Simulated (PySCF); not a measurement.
# How long does PBE0 take for C8H16Si?

C8H16Si (SMILES CC#C[SiH2]CC(C)(C)C) has 25 atoms, and is taken here as neutral and with spin multiplicity 1. An NMR calculation at the PBE0/pcSseg-1 level (240 basis functions) finished in 62 s in PySCF, on 1 thread of an Arm Neoverse V2.

Neighbour distances: Si–C 1.83 to 1.89 Å, C–C 1.22 to 1.54 Å, Si–H 1.50 Å, C–H 1.10 to 1.11 Å. NMR calculations, run with PySCF 2.14.0 (with in-house routines). Settings: pcSseg-1 (240 functions); density fitting. Each one ran with 1 thread of an Arm Neoverse V2.

| Method | Mean C shielding (ppm) | Mean H shielding (ppm) | HOMO–LUMO gap (eV) | Wall time | Notes |
| --- | --- | --- | --- | --- | --- |
| KT2 | 139.4 | 29.51 | 5.70 | 61 s |  |
| PBE0 | 139.2 | 29.70 | 7.86 | 62 s | also field gradients and fields on a grid |

No cost ratio is given, since the runs differ in settings.

Times are wall-clock times, each measured once on a shared host, where other jobs can slow it. The results hold for the settings shown, and need not be converged.
